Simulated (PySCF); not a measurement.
# C4H6F2O2: results and run times by method

C4H6F2O2 (SMILES FC1(F)COCOC1) has 14 atoms, and is taken here as neutral and with spin multiplicity 1. An NMR calculation at the LC-ωPBE/pcSseg-1 level (166 basis functions) finished in 33 s in PySCF, on 1 thread of an Intel Xeon Platinum 8488C (Sapphire Rapids). Every run below took under a minute.

Neighbour distances: C–F 1.35 to 1.36 Å, C–O 1.39 to 1.40 Å, C–C 1.52 Å, C–H 1.10 to 1.12 Å. NMR calculations, computed with PySCF 2.14.0 (with in-house routines). Settings: pcSseg-1 (166 functions); density fitting. Each one ran with 1 thread of an Intel Xeon Platinum 8488C (Sapphire Rapids).
- LC-ωPBE: 33 s; mean C shielding 100.9 ppm, mean H shielding 27.33 ppm, HOMO–LUMO gap 14.27 eV
- ωB97X-D (continuum solvent, chloroform; also field gradients): 24 s; mean C shielding 97.0 ppm, mean H shielding 27.18 ppm, HOMO–LUMO gap 13.34 eV

No cost ratio is given, since the runs differ in settings.

Times are wall-clock times, each measured once on a host shared with other jobs, which makes it rough. The results hold for the settings shown, and need not be converged.
